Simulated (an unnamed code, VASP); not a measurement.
# BaWO4: PBEsol and r²SCAN

The system is a crystal of composition BaWO4. A relaxation of cell and atoms at the r²SCAN+rVV10 level (6 atoms, 6×6×4 k mesh) took 29 min in VASP, with 1 MPI rank on an Intel Xeon.

Starting cell: 6 atoms, space group P4/mmm, edges of 3.483, 3.483 and 6.114 Å, angles of 90°, 12.36 Å³ per atom. Relaxation of cell and atoms, computed with VASP 6.6.1. Settings: plane waves to 660 eV with PAW (Ba_sv, O, W_sv); a 6×6×4 k mesh; no spin polarisation. r²SCAN+rVV10 took 29 min with 1 MPI rank on an Intel Xeon. Result: relaxed volume 12.65 Å³/atom, no gap.

The time of r²SCAN+rVV10 includes a first relaxation with PBE, which took 4.7 min.

Starting cell: 6 atoms, space group P4/mmm, edges of 4.142, 4.142 and 5.961 Å, angles of 90°, 17.04 Å³ per atom. Relaxation of cell and atoms, computed with the unnamed code. Settings: plane waves to 420 eV with PAW; a 6×6×4 k mesh; no spin polarisation; PBEsol. Result: relaxed volume 12.36 Å³/atom, no gap.

Each step of the r²SCAN+rVV10 run was launched with `mpirun -np 1 vasp_std > vasp.out`.

Each time is the wall time of a single run on a shared host, where other jobs can slow it. The unnamed code was a development build of December 2026. The results hold for the settings shown, and need not be converged.
